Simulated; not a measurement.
# CH5GeNO2 at 2 levels of theory: results, times and hardware

CH5GeNO2 has 10 atoms, and is taken here with a charge of −1 and with spin multiplicity 2. A run at the PBE-QIDH/def2-mTZVP level (137 basis functions) finished in 7.5 s, on 4 threads of an Intel Xeon 6975P-C (Granite Rapids). Every run below took under ten seconds.

Neighbour distances include: Ge–O 1.77 Å, Ge–N 1.86 Å, C–O 1.21 Å, C–N 1.36 Å. Single point with forces, computed with an electronic-structure code. Settings: 6-31G* (98 functions); unrestricted; no search from other starts. B3LYP-D4 took 1.3 s on 4 threads of an Intel Xeon 6975P-C (Granite Rapids). Result: energy −2323.04951 hartree.

Another geometry was used too. Neighbour distances include: Ge–O 1.63 Å, Ge–N 1.71 Å, C–O 1.11 Å, C–N 1.25 Å. The geometry need not be a minimum. Single point with forces, computed with an electronic-structure code. Settings: def2-mTZVP (137 functions); unrestricted; density fitting. PBE-QIDH (13 frozen orbitals) took 7.5 s on 4 threads of an Intel Xeon 6975P-C (Granite Rapids). Result: energy −2322.29756 hartree.

The PBE-QIDH/def2-mTZVP run was launched with `dft run in.yaml --threads 4 --pin off --events-out ev --progress --plain --max-ram 10444MiB`.

Each time is the wall time of a single run on a shared host, where other jobs can slow it. The times of the program are those of a development build of December 2026. Unless noted, its times include a search for a lower state from other starts. The results hold for the settings shown, and need not be converged.
